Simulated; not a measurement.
# The cost of calculations on C5H8

C5H8 (SMILES CC1C=CC1) has 13 atoms, and is taken here as neutral and with spin multiplicity 1. A run at the r²SCAN-D4/def2-SVP level (110 basis functions) took 1.5 s, on 2 threads of an Arm Neoverse V2. Every run below took under ten seconds.

Neighbour distances: C–C 1.33 to 1.56 Å, C–H 1.07 to 1.09 Å. Single points, run with an electronic-structure code. Each run used 2 threads of an Arm Neoverse V2.
- r²SCAN-D4 (def2-SVP, 110 functions; no search from other starts): 1.5 s; energy −195.01886 hartree
- HF (STO-3G, 33 functions): 0.14 s; energy −191.62120 hartree

No cost ratio is given, since the runs differ in settings.

The r²SCAN-D4/def2-SVP run was launched with `dft run input.yaml --threads 2 --pin off --max-ram 4350MiB --events-out events.jsonl --progress --plain --runs-dir runs`.

Times are wall-clock times, each measured once on a host shared with other jobs, which makes it rough. The times of the program are those of a development build of December 2026. Unless noted, its times include a search for a lower state from other starts. Results belong to these settings; their convergence is not shown here.
